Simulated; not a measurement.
# Tl6SeI4 at 2 levels of theory: results, times and hardware

The system is a periodic cell of composition Tl6SeI4. A relaxation of cell and atoms at the r²SCAN level (22 atoms, 4×4×4 k mesh) took 2.8 min, on 6 threads of an AMD EPYC 9R45 (Zen 5). Every run below took under five minutes.

Starting cell: 22 atoms, space group P4/mnc, edges of 9.178, 9.178 and 9.675 Å, angles of 90°, 37.04 Å³ per atom. Relaxation of cell and atoms, computed with an electronic-structure code. Settings: plane waves to 500 eV with PAW (an earlier set); a 4×4×4 k mesh; no spin polarisation. r²SCAN took 2.8 min on 6 threads of an AMD EPYC 9R45 (Zen 5). Result: relaxed volume 39.03 Å³/atom, gap 1.91 eV.

The cell is the same as at the start above. Single point with forces, stress, populations, fields on a grid and field gradients, run with an electronic-structure code. Settings: plane waves to 420 eV with PAW; a 3×3×3 k mesh; no spin polarisation. PBE took 66 s on 1 thread of an Intel Xeon Platinum 8488C (Sapphire Rapids). Result: gap 1.44 eV, pressure 1.4 GPa, largest force 0.070 eV/Å.

The r²SCAN run was launched with `dft run input.yaml --threads 6 --pin off --max-ram 14336MiB --backend cpu --events-out ev --progress --plain --runs-dir out`.

Times are wall-clock times, each measured once on a host shared with other jobs, which makes it rough. The program was a development build of December 2026, and later builds may differ in speed. Gaps are read on the k mesh, which can miss the band edges. The results hold for the settings shown, and need not be converged.
